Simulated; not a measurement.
AgSi17N24: results and run times by method

The system is a supercell of composition AgSi17N24 with a charge of −2 per cell. A run at the HSE06 level (42 atoms, 1×1×1 shifted k mesh) took 93 s, on 7 threads of an Arm Neoverse V2. Every run below took under five minutes.

Cell: 42 atoms, edges of 7.625, 7.625 and 8.731 Å, angles of 90°, 90° and 120°, 10.47 Å³ per atom. Single points with forces, populations and analysis of states, computed with an electronic-structure code. Settings: a 1×1×1 shifted k mesh; spin-polarised; symmetry off. Each run used 7 threads of an Arm Neoverse V2.

Method  Basis        Gap (eV)  Largest force (eV/Å)  Net moment (μB)  Wall time
r²SCAN  PAW, 500 eV  0.67      0.448                 1.00             25 s
HSE06   PAW, 420 eV  1.70      0.341                 1.00             93 s

No cost ratio is given, since the runs differ in settings.

The HSE06 run was launched with:
    dft run in.yaml --threads 7 --pin off --max-ram 13300MiB --runs-dir r --events-out ev --progress --plain

Each time is the wall time of a single run on a shared host, where other jobs can slow it. The times of the program are those of a development build of December 2026. With spin, its times can include a search for a lower state. Gaps lie between the cell's highest filled and lowest empty level on the k mesh. The 1×1×1 mesh is coarse, and a denser one would cost more. Results belong to these settings; their convergence is not shown here.
